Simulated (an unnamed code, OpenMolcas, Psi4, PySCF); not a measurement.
# Timings for SnCl2: PBE, revB3LYP and more

SnCl2 (SMILES [Cl][Sn][Cl]) has 3 atoms, and is taken here as neutral and with spin multiplicity 1. A run at the revB3LYP/def2-QZVPP level (222 basis functions) finished in Psi4, on 1 thread of an Intel Xeon 6975P-C (Granite Rapids).

Neighbour distances: Sn–Cl 2.36 Å. Single points, computed with the unnamed code. Settings: def2-SVP (62 functions); core potential. Hardware for each run: 1 thread of an Arm Neoverse V1.

| Method | Energy (hartree) | Correlation energy (hartree) | HOMO–LUMO gap (eV) | Wall time | Notes |
| --- | --- | --- | --- | --- | --- |
| PBE | −1134.14042 | – | 3.13 | 3.9 s |  |
| SVWN5 | −1131.22237 | – | 3.08 | 2.5 s |  |
| r²SCAN | −1134.54228 | – | 3.48 | 9.0 s |  |
| HF | −1132.16945 | – | 9.83 | 1.4 s |  |
| B3LYP | −1134.61788 | – | 4.45 | 4.8 s |  |
| HSE06 | −1134.20454 | – | 4.11 | 5.1 s |  |
| ωB97M-V | −1134.42933 | – | 8.66 | 44 s |  |
| PBE-QIDH | −1133.73370 | – | – | 7.2 s | 14 frozen orbitals |
| MP2 | −1132.51504 | −0.34559 | – | 1.7 s | 14 frozen orbitals |
| RPA@PBE | −1132.70704 | −0.57319 | – | 6.0 s | 14 frozen orbitals |
| CCSD(T) | −1132.55686 | −0.38741 | – | 3.6 s | 14 frozen orbitals |

On like hardware and at like settings, B3LYP took about 1.2 times as long as PBE, MP2 about 0.43 times and RPA@PBE about 1.5 times. A ratio under one can come from fewer iterations or a quieter host. No ratio to PBE is drawn for some of the others, because of different settings or possibly different loads on the hosts. MP2 gives 89 % of the correlation energy of CCSD(T).

The geometry is the same as above. Single points, run with PySCF 2.14.0. Settings: STO-3G (45 functions).

| Method | Energy (hartree) | Correlation energy (hartree) | HOMO–LUMO gap (eV) | Dipole (D) | Hardware | Notes |
| --- | --- | --- | --- | --- | --- | --- |
| PBE | −6874.79537 | – | 2.73 | 2.83 | 1 thread, AMD EPYC 9R45 (Zen 5) |  |
| r²SCAN | −6875.98595 | – | 2.97 | 2.95 | 1 thread, AMD EPYC 9R45 (Zen 5) |  |
| HF | −6872.58802 | – | 9.86 | 3.75 | 1 thread, Arm Neoverse V1 |  |
| PBE0 | −6875.27203 | – | 4.45 | 3.14 | 1 thread, AMD EPYC 9R45 (Zen 5) |  |
| B2PLYP | −6875.01973 | – | – | – | 1 thread, AMD EPYC 9R45 (Zen 5) | 28 frozen orbitals |
| MP2 | −6872.61949 | −0.03147 | – | – | 1 thread, AMD EPYC 9R45 (Zen 5) | 28 frozen orbitals |
| CISD | −6872.63027 | −0.04225 | – | – | 1 thread, AMD EPYC 9R45 (Zen 5) | 28 frozen orbitals |
| CCSD(T) | −6872.63274 | −0.04471 | – | – | 1 thread, AMD EPYC 9R45 (Zen 5) | 28 frozen orbitals |
| CCSDT | −6872.63302 | −0.04499 | – | – | 1 thread, AMD EPYC 9R45 (Zen 5) | 28 frozen orbitals |

No ratio to PBE is drawn for the higher levels, because of a very short run. CCSDT lies 0.28 millihartree below CCSD(T).

The geometry is the same as above. Single points, run with Psi4 1.11.

| Method | Basis | Energy (hartree) | Correlation energy (hartree) | HOMO–LUMO gap (eV) | Dipole (D) | Hardware | Notes |
| --- | --- | --- | --- | --- | --- | --- | --- |
| PBE | 3-21G (57 functions) | −6913.96024 | – | 2.94 | 3.54 | 1 thread, AMD EPYC 7R13 (Zen 3) | also forces |
| B97M-V | STO-6G (45 functions) | −6913.32749 | – | 2.72 | 2.85 | 1 thread, AMD EPYC 7B13 (Zen 3) |  |
| HF | 3-21G (57 functions) | −6910.99840 | – | 9.39 | 4.61 | 1 thread, Intel Xeon 6975P-C (Granite Rapids) |  |
| revB3LYP | def2-QZVPP (222 functions) | −1134.63424 | – | 4.50 | 3.27 | 1 thread, Intel Xeon 6975P-C (Granite Rapids) | density fitting; core potential |
| DSD-PBEP86 | def2-SVP (62 functions) | −1133.36903 | – | – | – | 1 thread, Intel Xeon Platinum 8488C (Sapphire Rapids) | 14 frozen orbitals; core potential; density fitting for correlation |
| MP3 | def2-SVP (62 functions) | −1132.54345 | −0.37400 | – | – | 1 thread, Intel Xeon Platinum 8488C (Sapphire Rapids) | 14 frozen orbitals; core potential |

No ratio to PBE/3-21G is drawn for the higher levels, since the runs differ in hardware and settings.

The geometry is the same as above. Single points, computed with OpenMolcas 26.06. Settings: def2-SVP (62 functions); core potential. Each run used 1 thread of an Arm Neoverse V1.

| Method | Energy (hartree) | Correlation energy (hartree) | HOMO–LUMO gap (eV) | Dipole (D) | Notes |
| --- | --- | --- | --- | --- | --- |
| PBE | −1134.14043 | – | 3.13 | 2.80 | also forces |
| r²SCAN | −1134.54219 | – | 3.48 | 3.03 | also forces |
| HF | −1132.16945 | – | 9.83 | 3.50 | also forces |
| PBE0 | −1134.22114 | – | 4.86 | 3.13 | also forces |
| B2PLYP | −1133.94699 | – | – | – | 14 frozen orbitals |
| MP2 | −1132.51504 | −0.34559 | – | – | 14 frozen orbitals |
| CCSD(T) | −1132.55686 | −0.38741 | – | – | 14 frozen orbitals |

MP2 gives 89 % of the correlation energy of CCSD(T).

The revB3LYP/def2-QZVPP run was launched with `python job.py`.

Each time is the wall time of a single run on a shared host, where other jobs can slow it. The unnamed code was a development build of December 2026, and later builds may differ in speed. Unless noted, its times include a search for a lower state from other starts. Results belong to these settings; their convergence is not shown here.
